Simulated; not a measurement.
# Mg3Zn13Te16 at 2 levels of theory: results, times and hardware

The system is a periodic cell of composition Mg3Zn13Te16. A run at the HSE06 level (64 atoms, 1×1×1 k mesh) needed 63 s, on one NVIDIA GB300 GPU and 8 threads of an Arm Neoverse V2. Every run below took under five minutes.

Cell: 64 atoms, space group P1, edges of 12.271 Å, angles of 90°, 28.87 Å³ per atom. Single point with forces, populations and analysis of states, computed with an electronic-structure code. Settings: plane waves to 420 eV with PAW; a 1×1×1 k mesh; no spin polarisation. HSE06 took 63 s on one NVIDIA GB300 GPU and 8 threads of an Arm Neoverse V2. Result: gap 2.43 eV, largest force 0.181 eV/Å.

Starting cell: 64 atoms, space group P1, edges of 12.274 Å, angles of 90°, 28.89 Å³ per atom. Relaxation of the atoms and part of the cell, computed with an electronic-structure code. Further output: populations. Settings: plane waves to 420 eV with PAW; a 1×1×1 shifted k mesh; no spin polarisation; symmetry off. PBEsol took 11 s on one NVIDIA GB300 GPU and 8 threads of an Arm Neoverse V2. Result: relaxed volume 28.87 Å³/atom, gap 2.16 eV.

The HSE06 run was launched with `dft run in.yaml --threads 8 --pin off --max-ram 118750MiB --runs-dir r --events-out ev --progress --plain --backend cuda --devices 0,`.

Each time is the wall time of a single run on a shared host, where other jobs can slow it. Other jobs may have used the GPU too. The times of the program are those of a development build of December 2026. Gaps are read on the k mesh, which can miss the band edges. The results hold for the settings shown, and need not be converged.
